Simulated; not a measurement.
# Li12F12 at 2 levels of theory: results, times and hardware

Li12F12 has 24 atoms, and is taken here with a charge of +1 and with spin multiplicity 2. A run at the PBE0-D4/def2-SVP level (276 basis functions) needed 76 s, on 4 threads of an Arm Neoverse V1. Every run below took under five minutes.

Neighbour distances: Li–F 1.78 to 1.91 Å, Li–Li 2.54 to 3.00 Å. Single points, computed with an electronic-structure code. Settings: def2-SVP (276 functions); unrestricted; no search from other starts. Each one ran with 4 threads of an Arm Neoverse V1.

| Method | Energy (hartree) | Wall time | Notes |
| --- | --- | --- | --- |
| PBE-D4 | −1287.39289 | 39 s | started from an earlier run |
| PBE0-D4 | −1287.39776 | 76 s |  |

No ratio is drawn from the two times, since the runs differ in settings.

The PBE0-D4 run was launched with `dft run in.yaml --threads 4 --pin off --events-out ev --progress --plain --max-ram 6963MiB`.

Times are wall-clock times, each measured once on a shared host, where other jobs can slow it. The program was a development build of December 2026, and later builds may differ in speed. The results hold for the settings shown, and need not be converged.
